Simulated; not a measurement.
# Timings for SnGe3O8: PBE, HSE06 and more

The system is a crystal of composition SnGe3O8. A run at the HSE06 level (12 atoms, 4×4×4 k mesh) needed 9.2 min, on 4 threads of an Intel Xeon at 2.5 GHz (Skylake/Cascade Lake). Every run below took under ten minutes.

Starting cell: 12 atoms, space group C2/m, edges of 4.465, 5.383 and 5.383 Å, angles of 112.1°, 90° and 90°, 9.99 Å³ per atom. Relaxations of cell and atoms, computed with an electronic-structure code. Settings: a 4×4×4 k mesh; no spin polarisation. Hardware for each run: 4 threads of an Intel Xeon Platinum 8375C (Ice Lake).
- PBE (plane waves to 420 eV with PAW): 19 s; relaxed volume 10.43 Å³/atom, gap 0.90 eV
- PBEsol (plane waves to 420 eV with PAW): 15 s; relaxed volume 10.07 Å³/atom, gap 1.22 eV
- r²SCAN (plane waves to 500 eV with PAW): 28 s; relaxed volume 9.96 Å³/atom, gap 2.12 eV

No ratio to PBE is drawn for r²SCAN, since the runs differ in settings.

Another cell: 12 atoms, space group C2/m, edges of 4.528, 5.385 and 5.385 Å, angles of 112.9°, 90.7° and 89.3°, 10.08 Å³ per atom. Single points with forces, stress and bands on a path, run with an electronic-structure code. Settings: plane waves to 420 eV with PAW; no spin polarisation.
- PBEsol (6×6×6 mesh): 8.8 s on 4 threads of an Intel Xeon Platinum 8375C (Ice Lake); gap 1.22 eV, pressure 0.0 GPa, largest force 0.001 eV/Å
- HSE06 (4×4×4 mesh): 9.2 min on 4 threads of an Intel Xeon at 2.5 GHz (Skylake/Cascade Lake); gap 3.14 eV, pressure −4.2 GPa, largest force 0.101 eV/Å

No cost ratio is given, since the runs differ in hardware and settings.

The HSE06 run was launched with `dft run input.yaml --threads 4 --pin off --max-ram 10240MiB --backend cpu --events-out ev --progress --plain --runs-dir out`.

Times are wall-clock times, each measured once on a shared host, where other jobs can slow it. The times of the program are those of a development build of December 2026. Gaps are read on the k mesh, which can miss the band edges. The results hold for the settings shown, and need not be converged.
